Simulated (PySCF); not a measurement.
# CeBr2 at 2 levels of theory: results, times and hardware

CeBr2 has 3 atoms, and is taken here with a charge of +2 and with spin multiplicity 1. A run at the TPSS level (94 basis functions) took 9.1 s in PySCF, on 2 threads of an Intel Xeon Platinum 8259CL (Cascade Lake), building on an earlier run. Every run below took under ten seconds.

Neighbour distances: Ce–Br 2.49 Å. Single points with forces, run with PySCF 2.14.0. Settings: Ce lcecp-2-SVP with ECP46, Br def2-SVP (94 functions); density fitting; started from an earlier run. Hardware for each run: 2 threads of an Intel Xeon Platinum 8259CL (Cascade Lake).
- revPBE: 8.3 s; energy −5185.24190 hartree, HOMO–LUMO gap 2.81 eV
- TPSS: 9.1 s; energy −5185.46490 hartree, HOMO–LUMO gap 2.98 eV

No ratio is drawn from the two times, because of a start from an earlier run.

The TPSS run was launched with `OMP_NUM_THREADS=2 python run.py`.

Each time is the wall time of a single run on a shared host, where other jobs can slow it. The results hold for the settings shown, and need not be converged.
